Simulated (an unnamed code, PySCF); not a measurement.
# Timings for C2H6Te2: LDA, CCSD(T) and more

C2H6Te2 (SMILES C[Te][Te]C) has 10 atoms, and is taken here as neutral and with spin multiplicity 1. A run at the CCSD(T)/def2-TZVPP level (246 basis functions) took 4.6 min in the unnamed code, on 4 threads of an AMD EPYC 7B13 (Zen 3).

Neighbour distances: Te–Te 2.68 Å, C–Te 2.15 Å, C–H 1.09 Å. Single points, run with the unnamed code. Settings: core potential. Each one ran with 4 threads of an AMD EPYC 7B13 (Zen 3).

| Method | Basis | Energy (hartree) | Correlation energy (hartree) | HOMO–LUMO gap (eV) | Dipole (D) | Wall time | Notes |
| --- | --- | --- | --- | --- | --- | --- | --- |
| LDA | def2-TZVPP (246 functions) | −614.38563 | – | 2.77 | – | 1.2 s |  |
| revPBE-D4 | def2-TZVPP (246 functions) | −616.02195 | – | 2.89 | – | 1.7 s |  |
| B97M-V | def2-TZVPP (246 functions) | −615.90869 | – | 3.37 | – | 7.0 s |  |
| r²SCAN-D4 | def2-TZVPP (246 functions) | −616.09073 | – | 3.23 | 1.63 | 4.0 s | also forces |
| HSE06-D4 | def2-TZVPP (246 functions) | −615.85139 | – | 3.85 | – | 3.1 s |  |
| PBE0-D4 | def2-TZVPP (246 functions) | −615.86022 | – | 4.60 | – | 2.9 s |  |
| ωB97X-V | def2-TZVPP (246 functions) | −615.87305 | – | 8.67 | – | 6.5 s |  |
| B2PLYP | def2-TZVPP (246 functions) | −615.49689 | – | – | – | 6.0 s | 10 frozen orbitals |
| MP2 | def2-QZVPP (458 functions) | −614.92755 | −1.63472 | – | – | 20 s | 10 frozen orbitals |
| RPA@PBE | def2-TZVPP (246 functions) | −615.03280 | −1.79600 | – | – | 6.0 s | 10 frozen orbitals |
| CCSD(T) | def2-TZVPP (246 functions) | −614.59050 | −1.30595 | – | – | 4.6 min | 10 frozen orbitals |

On like hardware and at like settings, B2PLYP/def2-TZVPP took about 5.0 times as long as LDA/def2-TZVPP, RPA@PBE/def2-TZVPP about 5.0 times and CCSD(T)/def2-TZVPP about 230 times. No ratio to LDA/def2-TZVPP is drawn for r²SCAN-D4/def2-TZVPP or MP2/def2-QZVPP, since the runs differ in settings.

Another geometry was used too. Neighbour distances: Te–Te 2.69 Å, C–Te 2.17 Å, C–H 1.08 Å. Single points, run with PySCF 2.14.0. Settings: core potential. Each run used 1 thread of an Intel Xeon at 2.7 GHz.

| Method | Basis | Energy (hartree) | Correlation energy (hartree) | HOMO–LUMO gap (eV) | Dipole (D) | Notes |
| --- | --- | --- | --- | --- | --- | --- |
| TPSS | def2-SVP (110 functions) | −615.63183 | – | 2.89 | 1.49 | also forces |
| HF | def2-SVP (110 functions) | −613.16713 | – | 9.85 | 1.68 | also forces |
| PBE0 | def2-SVP (110 functions) | −615.73446 | – | 4.50 | 1.51 | also forces |
| B2PLYP | def2-SVPD (158 functions) | −615.16230 | – | – | – | 10 frozen orbitals |
| MP2 | def2-SVP (110 functions) | −613.69887 | −0.53174 | – | – | 10 frozen orbitals; also forces |

The CCSD(T)/def2-TZVPP run was launched with `dft run in.yaml --threads 4 --pin off --events-out ev --progress --plain --max-ram 10444MiB`.

Times are wall-clock times, each measured once on a host shared with other jobs, which makes it rough. The unnamed code was a development build of December 2026, and later builds may differ in speed. Unless noted, its times include a search for a lower state from other starts. The results hold for the settings shown, and need not be converged.
